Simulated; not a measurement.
# The cost of calculations on C2H3AlF2

C2H3AlF2 has 8 atoms, and is taken here with a charge of −1 and with spin multiplicity 2. A run at the CCSD(T)/def2-SVP level (89 basis functions) needed 49 s, on 1 thread of an Arm Neoverse V1.

Neighbour distances: Al–F 1.72 Å, Al–C 2.00 Å, C–C 1.35 Å, C–H 1.10 to 1.11 Å. Single points, computed with an electronic-structure code. Settings: def2-SVP (89 functions); unrestricted. Each one ran with 1 thread of an Arm Neoverse V1.

| Method | Energy (hartree) | Correlation energy (hartree) | Wall time | Notes |
| --- | --- | --- | --- | --- |
| PBE | −519.53804 | – | 5.4 s |  |
| r²SCAN | −519.81820 | – | 11 s |  |
| HF | −518.11294 | – | 5.4 s |  |
| B3LYP | −519.99693 | – | 6.3 s |  |
| ωB97M-V | −519.86292 | – | 29 s |  |
| MP2 | −518.80302 | −0.69008 | 3.9 s | 9 frozen orbitals |
| CCSD(T) | −518.85472 | −0.74178 | 49 s | 9 frozen orbitals |

No ratio to PBE is drawn for the higher levels, because of different settings or searches for a lower state. MP2 gives 93 % of the correlation energy of CCSD(T).

The CCSD(T) run was launched with `dft run job.yaml --threads 1 --pin off --max-ram 3480MiB --events-out events.jsonl --progress --plain --runs-dir runs`.

Times are wall-clock times, each measured once on a host shared with other jobs, which makes it rough. The times of the program are those of a development build of December 2026. Unless noted, its times include a search for a lower state from other starts. Results belong to these settings; their convergence is not shown here.
